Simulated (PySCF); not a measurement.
C3H8BNO: results and run times by method

C3H8BNO (SMILES NBOC1CC1) has 14 atoms, and is taken here as neutral and with spin multiplicity 1. An NMR calculation at the B3LYP/pcSseg-1 level (142 basis functions) needed 9.9 s in PySCF, on 1 thread of an Arm Neoverse V1. Every run below took under a minute.

Neighbour distances include: C–O 1.39 Å, B–O 1.37 Å, B–N 1.40 Å, C–C 1.49 to 1.51 Å. NMR calculations, computed with PySCF 2.14.0 (with in-house routines). Settings: pcSseg-1 (142 functions); density fitting. Each one ran with 1 thread of an Arm Neoverse V1.

Method   Mean C shielding (ppm)  Mean H shielding (ppm)  HOMO–LUMO gap (eV)  Wall time
B97-D    157.9                   29.55                   6.56                18 s
PBE      158.4                   29.29                   6.42                18 s
B3LYP    158.4                   29.53                   8.19                9.9 s
LC-ωPBE  167.7                   29.41                   13.74               21 s
PBE0     164.0                   29.38                   8.75                10 s

At the same numerical settings on the same kind of machine, PBE0 took about 0.58 times as long as PBE. A ratio under one can come from fewer iterations or a quieter host.

Each time is the wall time of a single run on a shared host, where other jobs can slow it. Results belong to these settings; their convergence is not shown here.
